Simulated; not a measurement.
# What PBE and r²SCAN cost for Ti23GaHO48

The system is a supercell of composition Ti23GaHO48. A relaxation of the atoms at the r²SCAN level (73 atoms, 1×1×1 k mesh) finished in 6.8 min, on 8 threads of an Arm Neoverse V1.

Starting cell: 73 atoms, edges of 9.187, 9.187 and 8.876 Å, angles of 90°, 10.26 Å³ per atom. Relaxations of the atoms, computed with an electronic-structure code. Settings: a 1×1×1 k mesh; no spin polarisation; symmetry off. Hardware for each run: 8 threads of an Arm Neoverse V1.

| Method | Basis | Gap (eV) | Wall time |
| --- | --- | --- | --- |
| PBE | PAW, 420 eV | 2.16 | 2.4 min |
| r²SCAN | PAW, 500 eV | 2.46 | 6.8 min |

No ratio is drawn from the two times, since the runs differ in settings.

The r²SCAN run was launched with `dft run input.yaml --threads 8 --pin off --max-ram 18432MiB --backend cpu --events-out ev --progress --plain --runs-dir out`.

Each time is the wall time of a single run on a host shared with other jobs, which makes it rough. The times of the program are those of a development build of December 2026. Gaps lie between the cell's highest filled and lowest empty level on the k mesh. The 1×1×1 mesh is coarse, and a denser one would cost more. Results belong to these settings; their convergence is not shown here.
